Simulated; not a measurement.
# Si2NH5F: results and run times by method

Si2NH5F (SMILES F[SiH]=[NH+][SiH3]) has 9 atoms, and is taken here with a charge of +1 and with spin multiplicity 1. A run at the CCSD(T)/def2-SVP level (89 basis functions) took 6.0 s, on 1 thread of an Intel Xeon Platinum 8259CL (Cascade Lake). Every run below took under ten seconds.

Neighbour distances: Si–F 1.58 Å, Si–N 1.64 to 1.85 Å, Si–H 1.46 to 1.48 Å, N–H 1.03 Å. Single points, run with an electronic-structure code. Each run used 1 thread of an Intel Xeon Platinum 8259CL (Cascade Lake).
- MP2 (def2-TZVPP, 216 functions; 12 frozen orbitals): 7.2 s; energy −735.27915 hartree, correlation energy −0.68082 hartree
- CCSD(T) (def2-SVP, 89 functions; 12 frozen orbitals): 6.0 s; energy −734.77172 hartree, correlation energy −0.58767 hartree

No cost ratio is given, since the runs differ in settings.

Another geometry was used too. Neighbour distances: Si–F 1.57 Å, Si–N 1.66 to 1.86 Å, Si–H 1.43 to 1.46 Å, N–H 1.02 Å. Single point, run with an electronic-structure code. Settings: def2-SVP (89 functions); no search from other starts. r²SCAN-D4 took 2.3 s on 1 thread of an Intel Xeon Platinum 8259CL (Cascade Lake). Result: energy −735.94442 hartree, HOMO–LUMO gap 4.98 eV.

The CCSD(T)/def2-SVP run was launched with `dft run input.yaml --threads 1 --pin off --max-ram 2610MiB --events-out events.jsonl --progress --plain --runs-dir runs`.

Times are wall-clock times, each measured once on a shared host, where other jobs can slow it. The times of the program are those of a development build of December 2026. Unless noted, its times include a search for a lower state from other starts. The results hold for the settings shown, and need not be converged.
